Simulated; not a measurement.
Timings for C2H3AgO: PBE, PBE0 and more

C2H3AgO has 7 atoms, and is taken here with a charge of +1 and with spin multiplicity 2. A run at the PBE0-D4/def2-TZVP level (151 basis functions) needed 4.7 s, on 4 threads of an Intel Xeon at 2.5 GHz, building on an earlier run. Every run below took under ten seconds.

Neighbour distances: Ag–C 2.02 to 2.08 Å, C–O 1.14 Å, C–H 1.11 Å. Single points, computed with an electronic-structure code. Settings: def2-TZVP (151 functions); unrestricted; no search from other starts; core potential; started from an earlier run. Each run used 4 threads of an Intel Xeon at 2.5 GHz.

Method     Energy (hartree)  Wall time
PBE-D4     −299.80647        4.0 s
r²SCAN-D4  −299.93934        6.5 s
PBE0-D4    −299.78694        4.7 s

No ratio to PBE-D4 is drawn for r²SCAN-D4 or PBE0-D4, because of a start from an earlier run.

The PBE0-D4 run was launched with:
    dft run in.yaml --threads 4 --pin off --events-out ev --progress --plain --max-ram 3916MiB

Each time is the wall time of a single run on a host shared with other jobs, which makes it rough. The program was a development build of December 2026, and later builds may differ in speed. Results belong to these settings; their convergence is not shown here.
